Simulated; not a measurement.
# Timings for GaBPH2F: HF and r²SCAN

GaBPH2F has 6 atoms, and is taken here as neutral and with spin multiplicity 1. A run at the r²SCAN-D4/def2-SVP level (88 basis functions) finished in 0.66 s, on 2 threads of an Intel Xeon 6975P-C (Granite Rapids). Every run below took under ten seconds.

Neighbour distances: Ga–F 1.80 Å, B–P 1.71 Å, P–H 1.39 Å, B–H 1.15 Å. No bond of normal length joins BPH2 and GaF, which come within 2.66 Å. Single points, computed with an electronic-structure code. Each run used 2 threads of an Intel Xeon 6975P-C (Granite Rapids).

| Method | Basis | Energy (hartree) | HOMO–LUMO gap (eV) | Wall time | Notes |
| --- | --- | --- | --- | --- | --- |
| r²SCAN-D4 | def2-SVP (88 functions) | −2391.54182 | 3.40 | 0.66 s | no search from other starts |
| HF | STO-3G (39 functions) | −2361.21514 | – | 0.32 s |  |

No cost ratio is given, since the runs differ in settings.

The r²SCAN-D4/def2-SVP run was launched with `dft run input.yaml --threads 2 --pin off --max-ram 4350MiB --events-out events.jsonl --progress --plain --runs-dir runs`.

Each time is the wall time of a single run on a shared host, where other jobs can slow it. The times of the program are those of a development build of December 2026. Unless noted, its times include a search for a lower state from other starts. The results hold for the settings shown, and need not be converged.
